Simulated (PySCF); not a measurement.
# C4H5F2S at 2 levels of theory: results, times and hardware

C4H5F2S (SMILES CC=C([S-])C(F)F) has 12 atoms, and is taken here with a charge of −1 and with spin multiplicity 1. An NMR calculation at the PBE0/pcSseg-1 level (151 basis functions) finished in 19 s in PySCF, on 1 thread of an Arm Neoverse V1.

Neighbour distances: C–S 1.71 Å, C–F 1.38 Å, C–C 1.35 to 1.50 Å, C–H 1.08 to 1.10 Å. NMR calculations, computed with PySCF 2.14.0 (with in-house routines). Settings: pcSseg-1 (151 functions); density fitting. Each one ran with 1 thread of an Arm Neoverse V1.

| Method | Mean C shielding (ppm) | Mean H shielding (ppm) | HOMO–LUMO gap (eV) | Wall time | Notes |
| --- | --- | --- | --- | --- | --- |
| PW91 | 75.3 | 27.95 | 3.03 | 22 s |  |
| PBE0 | 80.7 | 28.17 | 4.89 | 19 s | also field gradients and a triplet excitation |

No cost ratio is given, since the runs differ in settings.

Times are wall-clock times, each measured once on a shared host, where other jobs can slow it. The results hold for the settings shown, and need not be converged.
